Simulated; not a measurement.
# B2H4F2: results and run times by method

B2H4F2 has 8 atoms, and is taken here with a charge of +1 and with spin multiplicity 2. A run at the CCSD(T)/def2-TZVPP level (180 basis functions) needed 7.9 min, on 4 threads of an Arm Neoverse V1, building on an earlier run. Every run below took under ten minutes.

Neighbour distances: B–F 1.34 Å, B–B 1.80 Å, B–H 1.19 to 1.33 Å. Single points, run with an electronic-structure code. Settings: unrestricted; no search from other starts; started from an earlier run. Each one ran with 4 threads of an Arm Neoverse V1.

| Method | Basis | Energy (hartree) | Correlation energy (hartree) | Wall time | Notes |
| --- | --- | --- | --- | --- | --- |
| PBE-D4 | def2-TZVP (148 functions) | −251.27401 | – | 1.4 s |  |
| r²SCAN-D4 | def2-TZVP (148 functions) | −251.42692 | – | 2.9 s |  |
| PBE0-D4 | def2-TZVP (148 functions) | −251.26600 | – | 1.8 s |  |
| CCSD(T) | def2-TZVPP (180 functions) | −251.06913 | −0.78852 | 7.9 min | 4 frozen orbitals |

No ratio to PBE-D4/def2-TZVP is drawn for r²SCAN-D4/def2-TZVP, PBE0-D4/def2-TZVP or CCSD(T)/def2-TZVPP, because of different settings or a start from an earlier run. The T1 diagnostic reaches 0.062, so coupled cluster is less dependable here than usual.

The CCSD(T)/def2-TZVPP run was launched with `dft run in.yaml --threads 4 --pin off --events-out ev --progress --plain --max-ram 3916MiB`.

Times are wall-clock times, each measured once on a host shared with other jobs, which makes it rough. The times of the program are those of a development build of December 2026. The results hold for the settings shown, and need not be converged.
